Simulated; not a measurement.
CH5FGeO2 at 8 levels of theory: results, times and hardware

CH5FGeO2 (SMILES OC(F)[O][GeH3]) has 10 atoms, and is taken here as neutral and with spin multiplicity 1. A run at the CCSD(T)/def2-TZVPP level (242 basis functions) needed 4.3 min, on 4 threads of an Arm Neoverse V1. Every run below took under five minutes.

Neighbour distances include: Ge–O 1.81 Å, C–F 1.39 Å, C–O 1.34 to 1.38 Å, Ge–H 1.53 Å. Single points, computed with an electronic-structure code. Hardware for each run: 4 threads of an Arm Neoverse V1.

Method     Basis                       Energy (hartree)  Correlation energy (hartree)  HOMO–LUMO gap (eV)  Dipole (D)  Wall time  Notes
PBE-D4     def2-TZVPP (242 functions)  −2367.93761       –                             6.74                1.25        2.5 s      also forces
r²SCAN-D4  def2-TZVPP (242 functions)  −2368.41079       –                             7.48                1.28        4.7 s      also forces
PBE0-D4    def2-TZVPP (242 functions)  −2367.99495       –                             9.23                –           3.1 s
ωB97M-V    def2-TZVPP (242 functions)  −2368.34839       –                             13.37               1.30        12 s       also forces
ωB97X-V    def2-TZVPP (242 functions)  −2368.27122       –                             13.75               –           7.5 s
B2PLYP     def2-TZVPP (242 functions)  −2368.00043       –                             –                   –           5.5 s      13 frozen orbitals
MP2        def2-QZVPP (467 functions)  −2367.00407       −1.48740                      –                   –           23 s       13 frozen orbitals
CCSD(T)    def2-TZVPP (242 functions)  −2366.67138       −1.21019                      –                   –           4.3 min    13 frozen orbitals

At the same numerical settings on the same kind of machine, r²SCAN-D4/def2-TZVPP took about 1.9 times as long as PBE-D4/def2-TZVPP, and ωB97M-V/def2-TZVPP about 4.8 times. No ratio to PBE-D4/def2-TZVPP is drawn for the other higher levels, since the runs differ in settings.

The CCSD(T)/def2-TZVPP run was launched with:
    dft run in.yaml --threads 4 --pin off --events-out ev --progress --plain --max-ram 10444MiB

Each time is the wall time of a single run on a host shared with other jobs, which makes it rough. The program was a development build of December 2026, and later builds may differ in speed. Unless noted, its times include a search for a lower state from other starts. Results belong to these settings; their convergence is not shown here.
